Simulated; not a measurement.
# Al33P32 at 2 levels of theory: results, times and hardware

The system is a supercell of composition Al33P32 with a charge of −1 per cell. A run at the HSE06 level (65 atoms, 1×1×1 shifted k mesh) finished in 19 s, on one NVIDIA GB200 GPU and 8 threads of an Arm Neoverse V2.

Cell: 65 atoms, edges of 10.940 Å, angles of 90°, 20.14 Å³ per atom. Single point with forces, populations and analysis of states, run with an electronic-structure code. Settings: plane waves to 420 eV with PAW; a 1×1×1 shifted k mesh; spin-polarised; symmetry off. HSE06 took 19 s on one NVIDIA GB200 GPU and 8 threads of an Arm Neoverse V2. Result: largest force 0.088 eV/Å.

At one k point in this cell, the results of HSE06 may be off.

Starting cell: 65 atoms, edges of 10.940 Å, angles of 90°, 20.14 Å³ per atom. Its atoms' positions may differ from those above. Relaxation of the atoms, run with an electronic-structure code. Further output: populations. Settings: plane waves to 420 eV with PAW; a 1×1×1 shifted k mesh; no spin polarisation; symmetry off. PBEsol took 55 s on 7 threads of an Arm Neoverse V2. Result: no gap.

The HSE06 run was launched with `dft run in.yaml --threads 8 --pin off --max-ram 118750MiB --runs-dir r --events-out ev --progress --plain --backend cuda --devices 0, --max-vram 170GiB`.

Times are wall-clock times, each measured once on a host shared with other jobs, which makes it rough. Other jobs may have used the GPU too. The program was a development build of December 2026, and later builds may differ in speed. With spin, its times can include a search for a lower state. The 1×1×1 mesh is coarse, and a denser one would cost more. Results belong to these settings; their convergence is not shown here.
